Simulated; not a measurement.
# What r²SCAN and CCSD(T) cost for SnSiH3F2

SnSiH3F2 (SMILES F[Si](F)[SnH3]) has 7 atoms, and is taken here as neutral and with spin multiplicity 2. A run at the CCSD(T)/def2-SVP level (87 basis functions) took 11 s, on 2 threads of an Intel Xeon 6975P-C (Granite Rapids). Every run below took under a minute.

Neighbour distances: Sn–Si 2.62 Å, Si–F 1.63 Å, Sn–H 1.71 Å. Single points, computed with an electronic-structure code. Settings: unrestricted; core potential. Hardware for each run: 2 threads of an Intel Xeon 6975P-C (Granite Rapids).

| Method | Basis | Energy (hartree) | Correlation energy (hartree) | Dipole (D) | Wall time | Notes |
| --- | --- | --- | --- | --- | --- | --- |
| PBE0 | def2-TZVPD (206 functions) | −705.14235 | – | 1.92 | 5.1 s | also forces |
| MP2 | def2-TZVPP (196 functions) | −704.01429 | −0.92789 | – | 3.9 s | 11 frozen orbitals |
| CCSD(T) | def2-SVP (87 functions) | −703.31039 | −0.60690 | – | 11 s | 11 frozen orbitals |

No ratio to PBE0/def2-TZVPD is drawn for MP2/def2-TZVPP or CCSD(T)/def2-SVP, since the runs differ in settings.

Another geometry was used too. Neighbour distances: Sn–Si 2.57 Å, Si–F 1.60 Å, Sn–H 1.70 to 1.74 Å. Single point, computed with an electronic-structure code. Settings: def2-SVP (87 functions); unrestricted; no search from other starts; core potential. r²SCAN-D4 took 1.3 s on 2 threads of an Intel Xeon 6975P-C (Granite Rapids). Result: energy −705.03488 hartree.

The CCSD(T)/def2-SVP run was launched with `dft run input.yaml --threads 2 --pin off --max-ram 4350MiB --events-out events.jsonl --progress --plain --runs-dir runs`.

Each time is the wall time of a single run on a shared host, where other jobs can slow it. The program was a development build of December 2026, and later builds may differ in speed. Unless noted, its times include a search for a lower state from other starts. The results hold for the settings shown, and need not be converged.
